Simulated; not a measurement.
# Timings for Mg3Ti: PBE and r²SCAN

The system is a crystal of composition Mg3Ti. A relaxation of cell and atoms at the r²SCAN level (4 atoms, 18×18×18 k mesh) finished in 22 min, on 1 thread of a virtual AMD Turin (Zen 5).

Starting cell: 4 atoms, space group Imm2, edges of 5.969 Å, angles of 150.2°, 62.9° and 126°, 21.19 Å³ per atom. Relaxations of cell and atoms, run with an electronic-structure code. Settings: an 18×18×18 k mesh; no spin polarisation.

| Method | Basis | Relaxed volume (Å³/atom) | Gap (eV) | Wall time | Hardware |
| --- | --- | --- | --- | --- | --- |
| PBE | PAW, 420 eV | 20.79 | none | 2.3 min | 4 threads, Intel Xeon 6975P-C (Granite Rapids) |
| r²SCAN | PAW, 500 eV | 20.57 | none | 22 min | 1 thread, virtual AMD Turin (Zen 5) |

No ratio is drawn from the two times, since the runs differ in hardware and settings.

The r²SCAN run was launched with `dft run input.yaml --threads 1 --pin off --max-ram 3072MiB --backend cpu --events-out ev --progress --plain --runs-dir out`.

Each time is the wall time of a single run on a host shared with other jobs, which makes it rough. The program was a development build of December 2026, and later builds may differ in speed. Results belong to these settings; their convergence is not shown here.
